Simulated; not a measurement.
# Timings for CH6GaNO: SVWN5, MP2 and more

CH6GaNO (SMILES [CH3][Ga]([NH2])[OH]) has 10 atoms, and is taken here as neutral and with spin multiplicity 3, which need not be its ground state. A run at the MP2/cc-pVDZ level (99 basis functions) finished in 44 s, on 1 thread of an Arm Neoverse V1. Every run below took under five minutes.

Neighbour distances include: Ga–O 1.80 Å, Ga–N 1.81 Å, Ga–C 1.96 Å, O–H 0.96 Å. Single points, computed with an electronic-structure code. Settings: unrestricted. Each run used 1 thread of an Arm Neoverse V1.

| Method | Basis | Energy (hartree) | Correlation energy (hartree) | Wall time | Notes |
| --- | --- | --- | --- | --- | --- |
| SVWN5 | cc-pVDZ (99 functions) | −2091.96488 | – | 38 s |  |
| revPBE | cc-pVDZ (99 functions) | −2096.17464 | – | 71 s |  |
| r²SCAN | cc-pVDZ (99 functions) | −2096.26793 | – | 2.1 min |  |
| HF | cc-pVDZ (99 functions) | −2093.76188 | – | 41 s |  |
| B3LYP | 6-31G* (92 functions) | −2096.16731 | – | 60 s |  |
| MP2 | cc-pVDZ (99 functions) | −2094.32285 | −0.56097 | 44 s | 12 frozen orbitals |

No ratio to SVWN5/cc-pVDZ is drawn for r²SCAN/cc-pVDZ, B3LYP/6-31G* or MP2/cc-pVDZ, because of different settings or searches for a lower state.

The MP2/cc-pVDZ run was launched with `dft run run.yaml --threads 1 --pin off --max-ram 2610MiB --events-out events.jsonl --progress --plain --runs-dir runs`.

Each time is the wall time of a single run on a shared host, where other jobs can slow it. The times of the program are those of a development build of December 2026. Unless noted, its times include a search for a lower state from other starts. Results belong to these settings; their convergence is not shown here.
